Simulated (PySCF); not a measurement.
# What HF and CCSD(T) cost for CH4Si

CH4Si has 6 atoms, and is taken here with a charge of −1 and with spin multiplicity 4, which need not be its ground state. A run at the CCSD(T)/ma-def2-TZVP level (100 basis functions) needed 90 s in PySCF, on 1 thread of an Arm Neoverse V2. Every run below took under five minutes.

Neighbour distances: Si–C 1.81 Å, Si–H 1.50 to 1.51 Å, C–H 1.09 Å. Single points, run with PySCF 2.14.0 (with in-house routines). Settings: ma-def2-TZVP (100 functions); unrestricted. Hardware for each run: 1 thread of an Arm Neoverse V2.
- HF (density fitting): 0.61 s; energy −329.01682 hartree
- PBE0-D3(BJ) (density fitting): 2.2 s; energy −329.68869 hartree
- MP2 (6 frozen orbitals): 2.4 s; energy −329.24731 hartree, correlation energy −0.23051 hartree
- CCSD(T) (6 frozen orbitals): 90 s; energy −329.29981 hartree, correlation energy −0.28301 hartree

No ratio to HF is drawn for PBE0-D3(BJ), MP2 or CCSD(T), because of different settings or a very short run. The highest filled level lies above zero in at least one run, where the extra charge is then held only by the finite basis. MP2 gives 81 % of the correlation energy of CCSD(T).

Each time is the wall time of a single run on a host shared with other jobs, which makes it rough. Results belong to these settings; their convergence is not shown here.
